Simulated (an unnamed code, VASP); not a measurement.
# NbAuSb2 at 2 levels of theory: results, times and hardware

The system is a crystal of composition NbAuSb2. A relaxation of cell and atoms at the r²SCAN+rVV10 level (8 atoms, 6×6×4 k mesh) needed 2.4 min in the unnamed code, on 4 threads of an Arm Neoverse V2.

Starting cell: 8 atoms, space group Cmcm, edges of 6.095, 6.095 and 8.025 Å, angles of 90°, 90° and 145.6°, 21.05 Å³ per atom. Relaxation of cell and atoms, run with the unnamed code. Settings: plane waves to 500 eV with PAW; a 6×6×4 k mesh; no spin polarisation. r²SCAN+rVV10 took 2.4 min on 4 threads of an Arm Neoverse V2. Result: relaxed volume 21.50 Å³/atom, no gap.

The cell is the same as at the start above. Single point with forces and stress, computed with VASP 6.6.1. Settings: plane waves to 500 eV with PAW (Au, Nb_sv, Sb); a 6×6×4 k mesh; no spin polarisation. PBEsol result: no gap, pressure −0.1 GPa, largest force 0.025 eV/Å.

The r²SCAN+rVV10 run was launched with `dft run input.yaml --threads 4 --pin off --max-ram 4608MiB --backend cpu --events-out ev --progress --plain --runs-dir out`.

Each time is the wall time of a single run on a host shared with other jobs, which makes it rough. The times of the unnamed code are those of a development build of December 2026. The results hold for the settings shown, and need not be converged.
